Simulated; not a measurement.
# The cost of calculations on LiCoS2

The system is a crystal of composition LiCoS2. A run at the HSE06 level (4 atoms, 6×6×6 k mesh) needed 1.7 min, on 4 threads of an Intel Xeon 6975P-C (Granite Rapids). Every run below took under five minutes.

Cell: 4 atoms, space group R3m, edges of 6.220 Å, angles of 31.6°, 14.63 Å³ per atom. Single points with forces, stress and bands on a path, run with an electronic-structure code. Settings: no spin polarisation. Each run used 4 threads of an Intel Xeon 6975P-C (Granite Rapids).

| Method | Basis | k mesh | Gap (eV) | Pressure (GPa) | Largest force (eV/Å) | Wall time | Notes |
| --- | --- | --- | --- | --- | --- | --- | --- |
| PBE | PAW, 420 eV | 8×8×8 | 0.55 | 4.4 | 0.201 | 2.3 s | also fields on a grid |
| r²SCAN | PAW, 500 eV | 8×8×8 | 1.01 | 3.9 | 0.001 | 5.2 s |  |
| HSE06 | PAW, 420 eV | 6×6×6 | 2.08 | 3.4 | 0.094 | 1.7 min | also fields on a grid |

No ratio to PBE is drawn for r²SCAN or HSE06, since the runs differ in settings.

The HSE06 run was launched with `dft run input.yaml --threads 4 --pin off --max-ram 3686MiB --backend cpu --events-out ev --progress --plain --runs-dir out`.

Each time is the wall time of a single run on a shared host, where other jobs can slow it. The times of the program are those of a development build of December 2026. Gaps are read on the k mesh, which can miss the band edges. Results belong to these settings; their convergence is not shown here.
